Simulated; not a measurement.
# Ge3Si13 at 3 levels of theory: results, times and hardware

The system is a crystal of composition Ge3Si13. A run at the HSE06 level (16 atoms, 3×3×3 k mesh) finished in 3.1 min, on 4 threads of an Arm Neoverse V1.

Cell: 16 atoms, space group Cm, edges of 7.740, 7.739 and 7.741 Å, angles of 60°, 20.49 Å³ per atom. Single points with bands on a path, run with an electronic-structure code. Settings: no spin polarisation. Each run used 4 threads of an Arm Neoverse V1.

| Method | Basis | k mesh | Gap (eV) | Pressure (GPa) | Largest force (eV/Å) | Wall time | Notes |
| --- | --- | --- | --- | --- | --- | --- | --- |
| PBEsol | PAW, 420 eV | 3×3×3 | 0.37 | 0.0 | 0.007 | 8.6 s | also forces and stress |
| r²SCAN | PAW, 500 eV | 6×6×6 | 0.68 | 0.5 | 0.029 | 1.7 min | also forces, stress and fields on a grid |
| HSE06 | PAW, 420 eV | 3×3×3 | 1.05 | – | – | 3.1 min |  |

No ratio to PBEsol is drawn for r²SCAN or HSE06, since the runs differ in settings. From PBEsol to HSE06 the gap goes from 0.37 to 1.05 eV.

The HSE06 run was launched with `dft run input.yaml --threads 4 --pin off --max-ram 10240MiB --backend cpu --events-out ev --progress --plain --runs-dir out`.

Times are wall-clock times, each measured once on a host shared with other jobs, which makes it rough. The program was a development build of December 2026, and later builds may differ in speed. Gaps are read on the k mesh, which can miss the band edges. The results hold for the settings shown, and need not be converged.
